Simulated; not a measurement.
Sn26H31Br: results and run times by method

Sn26H31Br has 58 atoms, and is taken here as neutral and with spin multiplicity 1. A run at the MP2/def2-SVP level (863 basis functions) took 26 s, on one NVIDIA H100 GPU and 11 threads of an AMD EPYC 7R13 (Zen 3), building on an earlier run. Every run below took under a minute.

Neighbour distances: Sn–Sn 2.80 to 2.82 Å, Sn–Br 2.56 Å, Sn–H 1.72 to 1.73 Å. Single points, run with an electronic-structure code. Settings: no search from other starts; core potential. Each run used one NVIDIA H100 GPU and 11 threads of an AMD EPYC 7R13 (Zen 3).

Method            Basis                       Energy (hartree)  Correlation energy (hartree)  HOMO–LUMO gap (eV)  Dipole (D)  Wall time  Notes
PBE-D4            def2-TZVP (1534 functions)  −8165.06621       –                             2.64                –           14 s       density fitting; started from an earlier run
r²SCAN-D4         def2-SVP (863 functions)    −8167.07137       –                             3.04                2.30        9.5 s      density fitting; started from an earlier run; also forces
B3LYP-D3(BJ)-ATM  def2-SVP (863 functions)    −8167.07807       –                             –                   2.21        18 s       density fitting; also forces
PBE0-D4           def2-TZVP (1534 functions)  −8165.44654       –                             4.13                –           20 s       density fitting; started from an earlier run
MP2               def2-SVP (863 functions)    −8140.92843       −3.14205                      –                   –           26 s       113 frozen orbitals; started from an earlier run

No ratio to PBE-D4/def2-TZVP is drawn for the higher levels, because of different settings or a start from an earlier run.

The MP2/def2-SVP run was launched with:
    dft run in.yaml --threads 11 --pin off --events-out ev --progress --plain --max-ram 174080MiB --backend cuda --devices 0, --max-vram 75GiB

Times are wall-clock times, each measured once on a shared host, where other jobs can slow it. The program was a development build of December 2026, and later builds may differ in speed. The results hold for the settings shown, and need not be converged.
